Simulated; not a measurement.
# What r²SCAN and PBE0 cost for C6H6F2

C6H6F2 (SMILES C=C1CC(F)=CC1F) has 14 atoms, and is taken here as neutral and with spin multiplicity 3, which need not be its ground state. A run at the PBE0/def2-SVPD level (214 basis functions) needed 8.7 s, on 4 threads of an Arm Neoverse V1. Every run below took under ten seconds.

Neighbour distances: C–F 1.33 to 1.40 Å, C–C 1.33 to 1.53 Å, C–H 1.09 to 1.11 Å. Single point, run with an electronic-structure code. Settings: def2-SVPD (214 functions); unrestricted. PBE0 took 8.7 s on 4 threads of an Arm Neoverse V1. Result: energy −430.98146 hartree.

Another geometry was used too. Neighbour distances: C–F 1.34 to 1.39 Å, C–C 1.32 to 1.52 Å, C–H 1.07 to 1.10 Å. Single point, run with an electronic-structure code. Settings: def2-SVP (142 functions); unrestricted; no search from other starts. r²SCAN-D4 took 4.2 s on 4 threads of an Arm Neoverse V1. Result: energy −431.18995 hartree.

The PBE0/def2-SVPD run was launched with `dft run input.yaml --threads 4 --pin off --max-ram 7830MiB --events-out events.jsonl --progress --plain --runs-dir runs`.

Times are wall-clock times, each measured once on a host shared with other jobs, which makes it rough. The program was a development build of December 2026, and later builds may differ in speed. Unless noted, its times include a search for a lower state from other starts. The results hold for the settings shown, and need not be converged.
